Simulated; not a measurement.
SiNHOBrCl at 2 levels of theory: results, times and hardware

SiNHOBrCl (SMILES [NH-][O+]=[Si](Cl)Br) has 6 atoms, and is taken here as neutral and with spin multiplicity 1. A run at the r²SCAN-D4/def2-SVP level (101 basis functions) took 7.8 s, on 1 thread of an AMD EPYC (Zen 3). Every run below took under ten seconds.

Neighbour distances include: Si–Br 2.19 Å, Si–Cl 1.99 Å, Si–O 1.59 Å, N–O 1.34 Å. Single points, computed with an electronic-structure code. Hardware for each run: 1 thread of an AMD EPYC (Zen 3).

Method     Basis                     Energy (hartree)  HOMO–LUMO gap (eV)  Wall time  Notes
r²SCAN-D4  def2-SVP (101 functions)  −3453.61303       1.28                7.8 s      no search from other starts
HF         STO-3G (47 functions)     −3412.92865       –                   1.4 s

No ratio is drawn from the two times, since the runs differ in settings.

The r²SCAN-D4/def2-SVP run was launched with:
    dft run input.yaml --threads 1 --pin off --max-ram 2610MiB --events-out events.jsonl --progress --plain --runs-dir runs

Times are wall-clock times, each measured once on a shared host, where other jobs can slow it. The program was a development build of December 2026, and later builds may differ in speed. Unless noted, its times include a search for a lower state from other starts. Results belong to these settings; their convergence is not shown here.
